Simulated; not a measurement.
# The cost of calculations on CF2Si

CF2Si has 4 atoms, and is taken here as neutral and with spin multiplicity 1. A run at the CCSD(T)/def2-TZVPP level (135 basis functions) needed 8.0 s, on 2 threads of an Arm Neoverse V1. Every run below took under ten seconds.

Neighbour distances: Si–C 1.77 Å, C–F 1.33 Å. Single points, computed with an electronic-structure code. Settings: def2-TZVPP (135 functions). Each one ran with 2 threads of an Arm Neoverse V1.
- PBE-D4: 2.4 s; energy −526.91171 hartree
- r²SCAN-D4: 5.0 s; energy −527.14998 hartree
- B3LYP-D4: 1.6 s; energy −527.30665 hartree
- PBE0-D4: 1.6 s; energy −526.92596 hartree, HOMO–LUMO gap 2.75 eV
- ωB97M-V: 4.8 s; energy −527.21071 hartree
- CCSD(T) (8 frozen orbitals): 8.0 s; energy −526.45367 hartree, correlation energy −0.78643 hartree

With matching settings and hardware, r²SCAN-D4 took about 2.1 times as long as PBE-D4, ωB97M-V about 2.0 times and CCSD(T) about 3.4 times.

The CCSD(T) run was launched with `dft run in.yaml --threads 2 --pin off --events-out ev --progress --plain --max-ram 4352MiB`.

Each time is the wall time of a single run on a host shared with other jobs, which makes it rough. The program was a development build of December 2026, and later builds may differ in speed. Unless noted, its times include a search for a lower state from other starts. Results belong to these settings; their convergence is not shown here.
